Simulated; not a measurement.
# Timings for BaCu2As2: PBE and r²SCAN

The system is a crystal of composition BaCu2As2. A relaxation of cell and atoms at the r²SCAN level (5 atoms, 12×12×12 k mesh) finished in 13 min, on 1 thread of an Arm Neoverse V1.

Starting cell: 5 atoms, space group I4/mmm, edges of 6.537 Å, angles of 142°, 142° and 54.8°, 21.01 Å³ per atom. Relaxations of cell and atoms, computed with an electronic-structure code. Settings: a 12×12×12 k mesh; no spin polarisation.
- PBE (plane waves to 420 eV with PAW): 3.5 min on 1 thread of an Intel Xeon at 2.7 GHz; relaxed volume 21.02 Å³/atom, no gap
- r²SCAN (plane waves to 500 eV with PAW): 13 min on 1 thread of an Arm Neoverse V1; relaxed volume 20.84 Å³/atom, no gap

No cost ratio is given, since the runs differ in hardware and settings.

The r²SCAN run was launched with `dft run input.yaml --threads 1 --pin off --max-ram 2560MiB --backend cpu --events-out ev --progress --plain --runs-dir out`.

Times are wall-clock times, each measured once on a host shared with other jobs, which makes it rough. The program was a development build of December 2026, and later builds may differ in speed. Results belong to these settings; their convergence is not shown here.
